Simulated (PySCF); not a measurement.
# What ωB97X and HSE06 cost for C3H7S

C3H7S (SMILES CC=[S+]C) has 11 atoms, and is taken here with a charge of +1 and with spin multiplicity 1. A run at the HSE06/def2-TZVP level (172 basis functions) took 14 s in PySCF, on 1 thread of an Arm Neoverse V1. Every run below took under a minute.

Neighbour distances: C–S 1.63 to 1.80 Å, C–C 1.46 Å, C–H 1.10 to 1.11 Å. Single points, computed with PySCF 2.14.0 (with in-house routines). Settings: def2-TZVP (172 functions); density fitting. Hardware for each run: 1 thread of an Arm Neoverse V1.
- HSE06: 14 s; energy −516.23078 hartree, HOMO–LUMO gap 5.42 eV
- ωB97X-D3(BJ): 6.1 s; energy −516.57041 hartree, HOMO–LUMO gap 10.71 eV

Each time is the wall time of a single run on a shared host, where other jobs can slow it. The results hold for the settings shown, and need not be converged.
